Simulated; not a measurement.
# The cost of calculations on Si2NH5BrF

Si2NH5BrF (SMILES N[SiH2][SiH](F)Br) has 10 atoms, and is taken here as neutral and with spin multiplicity 1. A run at the CCSD(T)/def2-TZVPP level (264 basis functions) took 3.6 min, on 4 threads of an AMD EPYC 7B13 (Zen 3). Every run below took under five minutes.

Neighbour distances include: Si–Br 2.23 Å, Si–Si 2.34 Å, Si–F 1.60 Å, Si–N 1.71 Å. Single points, computed with an electronic-structure code. Each run used 4 threads of an AMD EPYC 7B13 (Zen 3).

| Method | Basis | Energy (hartree) | Correlation energy (hartree) | HOMO–LUMO gap (eV) | Dipole (D) | Wall time | Notes |
| --- | --- | --- | --- | --- | --- | --- | --- |
| PBE-D4 | def2-TZVPP (264 functions) | −3310.12738 | – | 4.61 | 2.10 | 2.5 s | also forces |
| r²SCAN-D4 | def2-TZVPP (264 functions) | −3310.83717 | – | 5.20 | 2.16 | 4.4 s | also forces |
| B3LYP-D4 | def2-TZVPP (264 functions) | −3311.06153 | – | 6.40 | 2.21 | 5.5 s | also forces |
| PBE0-D4 | def2-TZVPP (264 functions) | −3310.27930 | – | 6.79 | – | 3.6 s |  |
| ωB97X-V | def2-TZVPP (264 functions) | −3310.59607 | – | 11.18 | – | 8.0 s |  |
| B2PLYP | def2-TZVPP (264 functions) | −3310.25252 | – | – | – | 6.0 s | 21 frozen orbitals |
| MP2 | def2-QZVPP (493 functions) | −3308.75243 | −1.35644 | – | – | 24 s | 21 frozen orbitals |
| CCSD(T) | def2-TZVPP (264 functions) | −3308.37408 | −1.05350 | – | – | 3.6 min | 21 frozen orbitals |

At the same numerical settings on the same kind of machine, r²SCAN-D4/def2-TZVPP took about 1.8 times as long as PBE-D4/def2-TZVPP, and B3LYP-D4/def2-TZVPP about 2.2 times. No ratio to PBE-D4/def2-TZVPP is drawn for the other higher levels, since the runs differ in settings.

The CCSD(T)/def2-TZVPP run was launched with `dft run in.yaml --threads 4 --pin off --events-out ev --progress --plain --max-ram 10444MiB`.

Each time is the wall time of a single run on a shared host, where other jobs can slow it. The program was a development build of December 2026, and later builds may differ in speed. Unless noted, its times include a search for a lower state from other starts. Results belong to these settings; their convergence is not shown here.
